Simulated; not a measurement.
# CH6InSi2: results and run times by method

CH6InSi2 has 10 atoms, and is taken here with a charge of +1 and with spin multiplicity 1. A run at the CCSD(T)/def2-SVP level (106 basis functions) finished in 10 s, on 2 threads of an Intel Xeon Platinum 8259CL (Cascade Lake). Every run below took under a minute.

Neighbour distances include: In–Si 3.09 Å, Si–Si 2.23 Å, Si–C 1.86 Å, Si–H 1.49 to 1.73 Å. Single points, run with an electronic-structure code. Settings: core potential. Each one ran with 2 threads of an Intel Xeon Platinum 8259CL (Cascade Lake).
- MP2 (def2-TZVPP, 249 functions; 15 frozen orbitals): 10 s; energy −808.90917 hartree, correlation energy −0.66874 hartree
- CCSD(T) (def2-SVP, 106 functions; 15 frozen orbitals): 10 s; energy −808.45833 hartree, correlation energy −0.46936 hartree

No cost ratio is given, since the runs differ in settings.

The CCSD(T)/def2-SVP run was launched with `dft run input.yaml --threads 2 --pin off --max-ram 4350MiB --events-out events.jsonl --progress --plain --runs-dir runs`.

Times are wall-clock times, each measured once on a shared host, where other jobs can slow it. The program was a development build of December 2026, and later builds may differ in speed. Unless noted, its times include a search for a lower state from other starts. The results hold for the settings shown, and need not be converged.
